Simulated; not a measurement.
# The cost of calculations on C5H6ClF3

C5H6ClF3 (SMILES FC(F)(F)C1CC(Cl)C1) has 15 atoms, and is taken here as neutral and with spin multiplicity 1. A run at the CCSD(T)/def2-SVP level (160 basis functions) took 3.3 min, on 2 threads of an Intel Xeon at 2.5 GHz (Skylake/Cascade Lake). Every run below took under five minutes.

Neighbour distances: C–Cl 1.78 Å, C–F 1.34 Å, C–C 1.50 to 1.54 Å, C–H 1.10 Å. Single points, run with an electronic-structure code. Hardware for each run: 2 threads of an Intel Xeon at 2.5 GHz (Skylake/Cascade Lake).

| Method | Basis | Energy (hartree) | Correlation energy (hartree) | HOMO–LUMO gap (eV) | Dipole (D) | Wall time | Notes |
| --- | --- | --- | --- | --- | --- | --- | --- |
| PBE0 | def2-SVPD (244 functions) | −952.73809 | – | 8.97 | 2.17 | 27 s | also forces |
| MP2 | def2-TZVPP (374 functions) | −952.61851 | −1.75621 | – | – | 53 s | 13 frozen orbitals |
| CCSD(T) | def2-SVP (160 functions) | −951.57792 | −1.46006 | – | – | 3.3 min | 13 frozen orbitals |

No ratio to PBE0/def2-SVPD is drawn for MP2/def2-TZVPP or CCSD(T)/def2-SVP, since the runs differ in settings.

Another geometry was used too. Neighbour distances: C–Cl 1.77 Å, C–F 1.34 Å, C–C 1.51 to 1.54 Å, C–H 1.09 Å. Single point, run with an electronic-structure code. Settings: def2-SVP (160 functions); no search from other starts. r²SCAN-D4 took 8.7 s on 2 threads of an Intel Xeon at 2.5 GHz (Skylake/Cascade Lake). Result: energy −953.08685 hartree, HOMO–LUMO gap 7.38 eV.

The CCSD(T)/def2-SVP run was launched with `dft run input.yaml --threads 2 --pin off --max-ram 5220MiB --events-out events.jsonl --progress --plain --runs-dir runs`.

Each time is the wall time of a single run on a host shared with other jobs, which makes it rough. The program was a development build of December 2026, and later builds may differ in speed. Unless noted, its times include a search for a lower state from other starts. The results hold for the settings shown, and need not be converged.
